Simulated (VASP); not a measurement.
Timings for B5P5: PBE and r²SCAN

The system is a slab of composition B5P5. A run at the r²SCAN level (10 atoms, 8×6×1 k mesh) finished in 14 min in VASP, with 1 MPI rank on an Intel Xeon Platinum 8559C (Emerald Rapids).

Starting cell: 10 atoms, edges of 3.216, 3.216 and 25.234 Å, angles of 90°. Relaxation of the atoms, computed with VASP 6.6.1. Settings: plane waves to 520 eV with PAW (B, P); an 8×8×1 k mesh; no spin polarisation. PBE took 16 min with 1 MPI rank on an AMD EPYC 9R45 (Zen 5). Result: no gap.

Another structure of this composition: 10 atoms, edges of 3.208, 4.537 and 23.416 Å, angles of 90°. Single point with forces, stress and fields on a grid, run with VASP 6.6.1. Settings: plane waves to 520 eV with PAW (B, P); an 8×6×1 k mesh; no spin polarisation. r²SCAN took 14 min with 1 MPI rank on an Intel Xeon Platinum 8559C (Emerald Rapids). Result: gap 0.33 eV, largest force 3.377 eV/Å.

The forces show that the atoms are well away from equilibrium. The time of r²SCAN includes a first step with PBE, which took 2.4 min.

Each step of the r²SCAN run was launched with:
    mpirun -np 1 vasp_std > vasp.out

Times are wall-clock times, each measured once on a host shared with other jobs, which makes it rough. Gaps lie between the cell's highest filled and lowest empty level on the k mesh. Results belong to these settings; their convergence is not shown here.
